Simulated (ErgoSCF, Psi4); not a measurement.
# What BLYP and MP2 cost for BHOF

BHOF (SMILES [O]BF) has 4 atoms, and is taken here as neutral and with spin multiplicity 2. A run at the MP2/def2-SVP level (47 basis functions) finished in 2.5 s in Psi4, on 1 thread of an Intel Xeon Platinum 8259CL (Cascade Lake). Every run below took under five minutes.

Neighbour distances: B–F 1.33 Å, B–O 1.25 Å, B–H 1.24 Å. Single points, computed with ErgoSCF 3.8. Settings: unrestricted. Each one ran with 1 thread of an Arm Neoverse N1.

| Method | Basis | Energy (hartree) | Dipole (D) | Wall time |
| --- | --- | --- | --- | --- |
| BLYP | aug-cc-pVDZ (78 functions) | −200.53188 | 1.08 | 89 s |
| HF | def2-SVP (47 functions) | −199.44740 | 0.35 | 20 s |
| B3LYP | 6-31G** (47 functions) | −200.52974 | 0.74 | 29 s |
| PBE0 | def2-SVP (47 functions) | −200.16630 | 0.73 | 29 s |

No ratio to BLYP/aug-cc-pVDZ is drawn for B3LYP/6-31G** or PBE0/def2-SVP, since the runs differ in settings.

Another geometry was used too. Neighbour distances: B–F 1.32 Å, B–O 1.34 Å, B–H 1.20 Å. Single point, run with Psi4 1.11. Settings: def2-SVP (47 functions); unrestricted; density fitting; density fitting for correlation. MP2 (3 frozen orbitals) took 2.5 s on 1 thread of an Intel Xeon Platinum 8259CL (Cascade Lake). Result: energy −199.87016 hartree, correlation energy −0.40325 hartree.

The MP2/def2-SVP run was launched with `psi4 bfho.in bfho.out -n 1`.

Times are wall-clock times, each measured once on a host shared with other jobs, which makes it rough. Results belong to these settings; their convergence is not shown here.
